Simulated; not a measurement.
# What r²SCAN and CCSD(T) cost for CH5AlSiZn

CH5AlSiZn has 9 atoms, and is taken here as neutral and with spin multiplicity 1. A run at the CCSD(T)/def2-SVP level (106 basis functions) needed 11 s, on 2 threads of an Intel Xeon Platinum 8259CL (Cascade Lake).

Neighbour distances include: Zn–Si 2.48 Å, Zn–Al 2.89 Å, Al–Si 2.74 Å, Si–C 1.93 Å. Single points, run with an electronic-structure code. Hardware for each run: 2 threads of an Intel Xeon Platinum 8259CL (Cascade Lake).

| Method | Basis | Energy (hartree) | Correlation energy (hartree) | HOMO–LUMO gap (eV) | Dipole (D) | Wall time | Notes |
| --- | --- | --- | --- | --- | --- | --- | --- |
| PBE0 | def2-TZVPD (219 functions) | −2351.87267 | – | 3.23 | 2.24 | 12 s | also forces |
| MP2 | def2-TZVPP (249 functions) | −2350.60649 | −1.22413 | – | – | 14 s | 16 frozen orbitals |
| CCSD(T) | def2-SVP (106 functions) | −2349.63793 | −0.73002 | – | – | 11 s | 16 frozen orbitals |

No ratio to PBE0/def2-TZVPD is drawn for MP2/def2-TZVPP or CCSD(T)/def2-SVP, since the runs differ in settings.

Another geometry was used too. Neighbour distances include: Zn–Si 2.65 Å, Zn–Al 2.50 Å, Al–Si 2.69 Å, Si–C 1.91 Å. Single point, run with an electronic-structure code. Settings: def2-SVP (106 functions); no search from other starts. r²SCAN-D4 took 2.3 s on 2 threads of an Intel Xeon Platinum 8259CL (Cascade Lake). Result: energy −2351.80705 hartree, HOMO–LUMO gap 1.68 eV.

The CCSD(T)/def2-SVP run was launched with `dft run input.yaml --threads 2 --pin off --max-ram 4350MiB --events-out events.jsonl --progress --plain --runs-dir runs`.

Times are wall-clock times, each measured once on a shared host, where other jobs can slow it. The times of the program are those of a development build of December 2026. Unless noted, its times include a search for a lower state from other starts. Results belong to these settings; their convergence is not shown here.
